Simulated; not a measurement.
Timings for Zn2O2: PBE, PBE0 and more

Zn2O2 has 4 atoms, and is taken here with a charge of −1 and with spin multiplicity 2. A run at the PBE0-D4/def2-TZVPD level (182 basis functions) finished in 15 s, on 2 threads of an Arm Neoverse V1, building on an earlier run. Every run below took under a minute.

Neighbour distances: Zn–Zn 2.44 Å, Zn–O 1.95 Å, O–O 1.37 Å. Single points, computed with an electronic-structure code. Settings: def2-TZVPD (182 functions); unrestricted; no search from other starts; started from an earlier run. Each one ran with 2 threads of an Arm Neoverse V1.

Method     Energy (hartree)  Wall time
PBE-D4     −3708.58285       7.5 s
r²SCAN-D4  −3709.15116       18 s
PBE0-D4    −3708.58615       15 s

No ratio to PBE-D4 is drawn for r²SCAN-D4 or PBE0-D4, because of a start from an earlier run. The highest filled level lies above zero in at least one run, where the extra charge is then held only by the finite basis.

The PBE0-D4 run was launched with:
    dft run in.yaml --threads 2 --pin off --events-out ev --progress --plain --max-ram 4352MiB

Each time is the wall time of a single run on a shared host, where other jobs can slow it. The program was a development build of December 2026, and later builds may differ in speed. The results hold for the settings shown, and need not be converged.
